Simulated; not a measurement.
# C5H10ClF at 4 levels of theory: results, times and hardware

C5H10ClF (SMILES CCCC(C)(F)Cl) has 17 atoms, and is taken here as neutral and with spin multiplicity 1. A run at the CCSD(T)/def2-SVP level (152 basis functions) needed 37 s, on 4 threads of an Arm Neoverse V2. Every run below took under a minute.

Neighbour distances: C–Cl 1.83 Å, C–F 1.37 Å, C–C 1.51 to 1.53 Å, C–H 1.10 Å. Single points, computed with an electronic-structure code. Hardware for each run: 4 threads of an Arm Neoverse V2.
- PBE0 (def2-SVPD, 230 functions; also forces): 6.3 s; energy −755.78856 hartree, HOMO–LUMO gap 8.85 eV, dipole 2.39 D
- MP2 (def2-TZVPP, 368 functions; 11 frozen orbitals): 9.3 s; energy −755.55113 hartree, correlation energy −1.31192 hartree
- CCSD(T) (def2-SVP, 152 functions; 11 frozen orbitals): 37 s; energy −754.88799 hartree, correlation energy −1.14376 hartree

No ratio to PBE0/def2-SVPD is drawn for MP2/def2-TZVPP or CCSD(T)/def2-SVP, since the runs differ in settings.

Another geometry was used too. Neighbour distances: C–Cl 1.80 Å, C–F 1.37 Å, C–C 1.52 to 1.53 Å, C–H 1.09 Å. Single point, computed with an electronic-structure code. Settings: def2-SVP (152 functions); no search from other starts. r²SCAN-D4 took 1.9 s on 4 threads of an Arm Neoverse V2. Result: energy −756.05183 hartree.

The CCSD(T)/def2-SVP run was launched with `dft run input.yaml --threads 4 --pin off --max-ram 7830MiB --events-out events.jsonl --progress --plain --runs-dir runs`.

Each time is the wall time of a single run on a shared host, where other jobs can slow it. The program was a development build of December 2026, and later builds may differ in speed. Unless noted, its times include a search for a lower state from other starts. Results belong to these settings; their convergence is not shown here.
